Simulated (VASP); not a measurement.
# Na2CAsPO7: results and run times by method

The system is a periodic cell of composition Na2CAsPO7. A run at the r²SCAN level (24 atoms, 5×4×3 k mesh) took 7.8 min in VASP, on one NVIDIA H100 GPU and 4 MPI ranks on an AMD EPYC 7R13 (Zen 3). Every run below took under ten minutes.

Cell: 24 atoms, space group P2_1/m, edges of 5.410, 6.662 and 9.244 Å, angles of 90°, 96° and 90°, 13.81 Å³ per atom. Single points with forces, stress and field gradients, run with VASP 6.6.1. Settings: a 5×4×3 k mesh; no spin polarisation.
- PBE (plane waves to 520 eV with PAW (As, C, Na_pv, O, P)): 7.9 min on one NVIDIA H100 GPU and 1 MPI rank on an AMD EPYC 7R13 (Zen 3); gap 4.21 eV, pressure 0.4 GPa, largest force 0.353 eV/Å
- r²SCAN (plane waves to 580 eV with PAW (As, C, Na_pv, O, P)): 7.8 min on one NVIDIA H100 GPU and 4 MPI ranks on an AMD EPYC 7R13 (Zen 3); gap 4.58 eV, pressure −4.2 GPa, largest force 0.905 eV/Å

No cost ratio is given, since the runs differ in hardware and settings. The time of r²SCAN includes a first step with PBE, which took 3.6 min. A busy host probably lengthened the runs of PBE and r²SCAN.

Each step of the r²SCAN run was launched with `mpirun -np 4 vasp_std > vasp.out`.

Each time is the wall time of a single run on a shared host, where other jobs can slow it. Other jobs may have used the GPU too. Gaps are read on the k mesh, which can miss the band edges. Results belong to these settings; their convergence is not shown here.
